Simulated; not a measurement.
# Hf24Zr12S72 at 2 levels of theory: results, times and hardware

The system is a slab of composition Hf24Zr12S72. A run at the HSE06 level (108 atoms, 1×1×1 k mesh) took 7.5 min, on one NVIDIA GB300 GPU and 8 threads of an Arm Neoverse V2. Every run below took under ten minutes.

Cell: 108 atoms, edges of 21.689, 21.689 and 18.000 Å, angles of 90°, 90° and 120°. Single point with forces, populations and analysis of states, computed with an electronic-structure code. Settings: plane waves to 420 eV with PAW; a 1×1×1 k mesh; no spin polarisation. HSE06 took 7.5 min on one NVIDIA GB300 GPU and 8 threads of an Arm Neoverse V2. Result: gap 1.97 eV, largest force 0.149 eV/Å.

Another structure of this composition, at the start: 108 atoms, edges of 21.653, 21.653 and 18.000 Å, angles of 90°, 90° and 120°. Relaxation of the atoms and part of the cell, computed with an electronic-structure code. Further output: populations. Settings: plane waves to 420 eV with PAW; a 1×1×1 k mesh; no spin polarisation. PBEsol took 29 s on one NVIDIA GB300 GPU and 8 threads of an Arm Neoverse V2. Result: gap 1.06 eV.

Each time is the wall time of a single run on a shared host, where other jobs can slow it. Other jobs may have used the GPU too. The program was a development build of December 2026, and later builds may differ in speed. Gaps lie between the cell's highest filled and lowest empty level on the k mesh. The results hold for the settings shown, and need not be converged.
